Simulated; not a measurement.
# How long does r²SCAN take for CH4BInSi?

CH4BInSi has 8 atoms, and is taken here as neutral and with spin multiplicity 1. A run at the r²SCAN-D4/def2-SVP level (92 basis functions) took 7.2 s, on 1 thread of an AMD EPYC (Zen 3). Every run below took under ten seconds.

Neighbour distances include: In–Si 2.73 Å, In–C 2.58 Å, Si–C 2.04 Å, B–C 1.37 Å. Single points, computed with an electronic-structure code. Each run used 1 thread of an AMD EPYC (Zen 3).
- r²SCAN-D4 (def2-SVP, 92 functions; no search from other starts; core potential): 7.2 s; energy −544.78052 hartree
- HF (STO-3G, 50 functions): 2.4 s; energy −6032.43574 hartree

No cost ratio is given, since the runs differ in settings.

The r²SCAN-D4/def2-SVP run was launched with `dft run input.yaml --threads 1 --pin off --max-ram 2610MiB --events-out events.jsonl --progress --plain --runs-dir runs`.

Each time is the wall time of a single run on a host shared with other jobs, which makes it rough. The times of the program are those of a development build of December 2026. Unless noted, its times include a search for a lower state from other starts. Results belong to these settings; their convergence is not shown here.
